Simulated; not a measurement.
# How long does CCSD(T) take for C5H6N2OS?

C5H6N2OS (SMILES CC(=O)c1nnc(C)s1) has 15 atoms, and is taken here as neutral and with spin multiplicity 1. A run at the CCSD(T)/def2-SVP level (160 basis functions) finished in 54 s, on 4 threads of an Arm Neoverse V2. Every run below took under a minute.

Neighbour distances include: C–S 1.75 Å, C–O 1.22 Å, N–N 1.35 Å, C–N 1.32 Å. Single points, run with an electronic-structure code. Each one ran with 4 threads of an Arm Neoverse V2.
- MP2 (def2-TZVPP, 374 functions; 13 frozen orbitals): 12 s; energy −775.85441 hartree, correlation energy −1.61369 hartree
- CCSD(T) (def2-SVP, 160 functions; 13 frozen orbitals): 54 s; energy −775.07914 hartree, correlation energy −1.41248 hartree

No ratio is drawn from the two times, since the runs differ in settings.

Another geometry was used too. Neighbour distances include: C–S 1.75 Å, C–O 1.21 Å, N–N 1.31 Å, C–N 1.29 Å. Single point, computed with an electronic-structure code. Settings: def2-SVP (160 functions); no search from other starts. r²SCAN-D4 took 2.1 s on 4 threads of an Arm Neoverse V2. Result: energy −776.40537 hartree.

The CCSD(T)/def2-SVP run was launched with `dft run input.yaml --threads 4 --pin off --max-ram 7830MiB --events-out events.jsonl --progress --plain --runs-dir runs`.

Each time is the wall time of a single run on a shared host, where other jobs can slow it. The program was a development build of December 2026, and later builds may differ in speed. Unless noted, its times include a search for a lower state from other starts. The results hold for the settings shown, and need not be converged.
